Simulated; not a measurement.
# What PBE and CCSDT(Q) cost for AlPN

AlPN has 3 atoms, and is taken here with a charge of +1 and with spin multiplicity 1. A run at the CCSDT(Q)/cc-pVTZ level (98 basis functions) finished in 78 s, on one NVIDIA H100 GPU and 2 threads of an AMD EPYC 7R13 (Zen 3). Every run below took under five minutes.

Neighbour distances: Al–P 2.16 Å, Al–N 1.85 Å. Single points, computed with an electronic-structure code. Settings: cc-pVTZ (98 functions); unrestricted.

| Method | Energy (hartree) | Correlation energy (hartree) | Wall time | Hardware | Notes |
| --- | --- | --- | --- | --- | --- |
| PBE | −637.75011 | – | 15 s | 1 thread, AMD EPYC 7R13 (Zen 3) |  |
| r²SCAN | −638.02679 | – | 26 s | 1 thread, AMD EPYC 7R13 (Zen 3) |  |
| HF | −636.79737 | – | 15 s | 1 thread, AMD EPYC 7R13 (Zen 3) |  |
| B3LYP | −638.14464 | – | 8.0 s | 1 thread, AMD EPYC 7R13 (Zen 3) |  |
| HSE06 | −637.78855 | – | 14 s | 1 thread, AMD EPYC 7R13 (Zen 3) |  |
| PBE0 | −637.80351 | – | 14 s | 1 thread, AMD EPYC 7R13 (Zen 3) |  |
| B2PLYP | −637.83194 | – | 21 s | 1 thread, AMD EPYC 7R13 (Zen 3) | 11 frozen orbitals |
| RPA@PBE | −637.28397 | −0.52786 | 23 s | 1 thread, AMD EPYC 7R13 (Zen 3) | 11 frozen orbitals |
| CCSD(T) | −637.11203 | −0.31465 | 18 s | 1 × NVIDIA H100 + 2 threads, AMD EPYC 7R13 (Zen 3) | 11 frozen orbitals |
| CCSDT(Q) | −637.11529 | −0.31790 | 78 s | 1 × NVIDIA H100 + 2 threads, AMD EPYC 7R13 (Zen 3) | 11 frozen orbitals |

No ratio to PBE is drawn for the higher levels, because of different hardware or searches for a lower state. ⟨S²⟩ of the unrestricted determinant reaches 2.03, against 0.00 for a pure spin state. CCSDT(Q) lies 3.26 millihartree below CCSD(T).

The CCSDT(Q) run was launched with `dft run in.yaml --threads 2 --pin off --events-out ev --progress --plain --max-ram 24576MiB --backend cuda --devices 0, --max-vram 18GiB`.

Each time is the wall time of a single run on a shared host, where other jobs can slow it. Other jobs may have used the GPU too. The program was a development build of December 2026, and later builds may differ in speed. Unless noted, its times include a search for a lower state from other starts. Results belong to these settings; their convergence is not shown here.
